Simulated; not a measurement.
TaN3H6O: results and run times by method

TaN3H6O has 11 atoms, and is taken here with a charge of +1 and with spin multiplicity 2. A run at the revPBE0-D4/def2-SVP level (118 basis functions) finished in 3.9 s, on 4 threads of an Arm Neoverse V1.

Neighbour distances: Ta–O 1.72 Å, Ta–N 1.99 Å, N–H 1.01 Å. Single point with forces, computed with an electronic-structure code. Settings: def2-SVP (118 functions); unrestricted; core potential. revPBE0-D4 took 3.9 s on 4 threads of an Arm Neoverse V1. Result: energy −299.69211 hartree.

Another geometry was used too. Neighbour distances: Ta–O 1.74 Å, Ta–N 2.01 Å, N–H 1.03 Å. Single point with forces, run with an electronic-structure code. Settings: def2-SVP (118 functions); unrestricted; core potential. PBE-D4 took 15 s on 1 thread of an Arm Neoverse V1. Result: energy −299.57329 hartree.

The revPBE0-D4 run was launched with:
    dft run in.yaml --threads 4 --pin off --events-out ev --progress --plain --max-ram 10444MiB

Times are wall-clock times, each measured once on a shared host, where other jobs can slow it. The times of the program are those of a development build of December 2026. Unless noted, its times include a search for a lower state from other starts. The results hold for the settings shown, and need not be converged.
